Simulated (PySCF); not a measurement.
# Timings for Si2H3F3: RPA@PBE and G₀W₀@PBE0

The system is Si2H3F3 in a periodic box. A run at the G₀W₀@PBE0 level (8 atoms, 1×1×1 k mesh) needed 89 s in PySCF, on 2 threads of an Intel Xeon at 2.5 GHz (Skylake/Cascade Lake), building on an earlier run. Every run below took under five minutes.

Cell: 8 atoms, edges of 13.000, 13.000 and 14.000 Å, angles of 90°. Single points, run with PySCF 2.14.0. Settings: Gaussian basis 6-31g* (all-electron); a 1×1×1 k mesh; no spin polarisation; integrals read from an earlier run. Each one ran with 2 threads of an Intel Xeon at 2.5 GHz (Skylake/Cascade Lake).

| Method | Gap (eV) | Correlation energy (eV/atom) | Wall time | Notes |
| --- | --- | --- | --- | --- |
| RPA@PBE | – | −3.482 | 1.9 min | 13 frozen bands; time includes a second solve with a finite-size correction |
| G₀W₀@PBE0 | 11.91 | – | 89 s | 13 frozen bands |

No ratio is drawn from the two times, because of a start from an earlier run. The 11.91 eV of G₀W₀@PBE0 is a quasiparticle gap; its starting point has 7.69 eV.

The G₀W₀@PBE0 run was launched with `OMP_NUM_THREADS=2 python -u run.py > log`.

Each time is the wall time of a single run on a shared host, where other jobs can slow it. Gaps lie between the cell's highest filled and lowest empty level on the k mesh. Results belong to these settings; their convergence is not shown here.
